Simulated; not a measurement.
# What PBE and RPA@PBE cost for Li4Se2

Li4Se2 has 6 atoms, and is taken here as neutral and with spin multiplicity 5, which need not be its ground state. A run at the RPA@PBE/def2-TZVP level (152 basis functions) took 8.5 s, on 4 threads of an Arm Neoverse N1, building on an earlier run. Every run below took under a minute.

Neighbour distances: Se–Se 2.96 Å, Li–Se 2.46 to 2.56 Å, Li–Li 2.74 to 2.76 Å. Single points, computed with an electronic-structure code. Settings: def2-TZVP (152 functions); unrestricted; no search from other starts; started from an earlier run. Hardware for each run: 4 threads of an Arm Neoverse N1.

| Method | Energy (hartree) | Correlation energy (hartree) | Wall time | Notes |
| --- | --- | --- | --- | --- |
| PBE-D4 | −4832.45680 | – | 5.5 s |  |
| B97M-V | −4832.46539 | – | 27 s |  |
| r²SCAN-D4 | −4833.22489 | – | 14 s |  |
| B3LYP-D4 | −4833.36745 | – | 9.5 s |  |
| HSE06-D4 | −4832.62691 | – | 10 s |  |
| PBE0-D4 | −4832.62429 | – | 11 s |  |
| PBE-QIDH | −4831.99131 | – | 15 s | 18 frozen orbitals |
| MP2 | −4830.25546 | −0.65346 | 6.0 s | 18 frozen orbitals |
| RPA@PBE | −4830.65679 | −1.11562 | 8.5 s | 18 frozen orbitals |

No ratio to PBE-D4 is drawn for the higher levels, because of a start from an earlier run.

The RPA@PBE run was launched with `dft run in.yaml --threads 4 --pin off --events-out ev --progress --plain --max-ram 3916MiB`.

Each time is the wall time of a single run on a host shared with other jobs, which makes it rough. The program was a development build of December 2026, and later builds may differ in speed. Results belong to these settings; their convergence is not shown here.
